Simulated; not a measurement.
# What r²SCAN and CCSD(T) cost for C3H5B2NO

C3H5B2NO (SMILES Bc1cnc(B)o1) has 12 atoms, and is taken here as neutral and with spin multiplicity 1. A run at the CCSD(T)/def2-SVP level (123 basis functions) finished in 36 s, on 2 threads of an Intel Xeon at 2.5 GHz (Skylake/Cascade Lake). Every run below took under a minute.

Neighbour distances include: C–O 1.36 to 1.37 Å, C–N 1.33 to 1.35 Å, C–C 1.39 Å, B–C 1.53 to 1.55 Å. Single points, run with an electronic-structure code. Hardware for each run: 2 threads of an Intel Xeon at 2.5 GHz (Skylake/Cascade Lake).
- MP2 (def2-TZVPP, 287 functions; 7 frozen orbitals): 26 s; energy −296.34963 hartree, correlation energy −1.08877 hartree
- CCSD(T) (def2-SVP, 123 functions; 7 frozen orbitals): 36 s; energy −295.89089 hartree, correlation energy −0.96672 hartree

No cost ratio is given, since the runs differ in settings.

Another geometry was used too. Neighbour distances include: C–O 1.35 Å, C–N 1.32 to 1.34 Å, C–C 1.39 Å, B–C 1.53 to 1.54 Å. Single point, computed with an electronic-structure code. Settings: def2-SVP (123 functions); no search from other starts. r²SCAN-D4 took 5.7 s on 2 threads of an Intel Xeon at 2.5 GHz (Skylake/Cascade Lake). Result: energy −296.55651 hartree, HOMO–LUMO gap 3.39 eV.

The CCSD(T)/def2-SVP run was launched with `dft run input.yaml --threads 2 --pin off --max-ram 5220MiB --events-out events.jsonl --progress --plain --runs-dir runs`.

Times are wall-clock times, each measured once on a shared host, where other jobs can slow it. The times of the program are those of a development build of December 2026. Unless noted, its times include a search for a lower state from other starts. Results belong to these settings; their convergence is not shown here.
